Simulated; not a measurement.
# The cost of calculations on CH2AlBrF

CH2AlBrF has 6 atoms, and is taken here with a charge of +1 and with spin multiplicity 1. A run at the CCSD(T)/def2-TZVP level (159 basis functions) finished in 13 s, on 2 threads of an Intel Xeon 6975P-C (Granite Rapids).

Neighbour distances include: Al–Br 2.37 Å, C–Br 2.14 Å, Al–F 1.62 Å, Al–C 1.91 Å. Single points, run with an electronic-structure code. Hardware for each run: 2 threads of an Intel Xeon 6975P-C (Granite Rapids).
- PBE0 (def2-TZVPD, 195 functions; also forces): 3.6 s; energy −2955.02753 hartree, HOMO–LUMO gap 6.72 eV
- CCSD(T) (def2-TZVP, 159 functions; 16 frozen orbitals): 13 s; energy −2953.45814 hartree, correlation energy −0.78697 hartree

No cost ratio is given, since the runs differ in settings.

The CCSD(T)/def2-TZVP run was launched with `dft run input.yaml --threads 2 --pin off --max-ram 4350MiB --events-out events.jsonl --progress --plain --runs-dir runs`.

Each time is the wall time of a single run on a shared host, where other jobs can slow it. The times of the program are those of a development build of December 2026. Unless noted, its times include a search for a lower state from other starts. The results hold for the settings shown, and need not be converged.
